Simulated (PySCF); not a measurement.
# C6H11F3Ge at 2 levels of theory: results, times and hardware

C6H11F3Ge (SMILES [CH3][GeH]1[CH2]CC(C(F)(F)F)[CH2]1) has 21 atoms, and is taken here as neutral and with spin multiplicity 1. An NMR calculation at the PBE0/pcSseg-1 level (249 basis functions) finished in 1.9 min in PySCF, on 1 thread of an Arm Neoverse N1. Every run below took under five minutes.

Neighbour distances include: Ge–C 1.95 to 1.98 Å, C–F 1.34 Å, C–C 1.51 to 1.54 Å, Ge–H 1.54 Å. NMR calculations, run with PySCF 2.14.0 (with in-house routines). Settings: pcSseg-1 (249 functions); density fitting. Each one ran with 1 thread of an Arm Neoverse N1.

| Method | Mean C shielding (ppm) | Mean H shielding (ppm) | HOMO–LUMO gap (eV) | Wall time | Notes |
| --- | --- | --- | --- | --- | --- |
| PBE0 | 145.7 | 30.00 | 9.26 | 1.9 min | also field gradients |
| WP04 | 130.8 | 30.32 | 8.85 | 1.8 min |  |

No ratio is drawn from the two times, since the runs differ in settings.

Times are wall-clock times, each measured once on a shared host, where other jobs can slow it. Results belong to these settings; their convergence is not shown here.
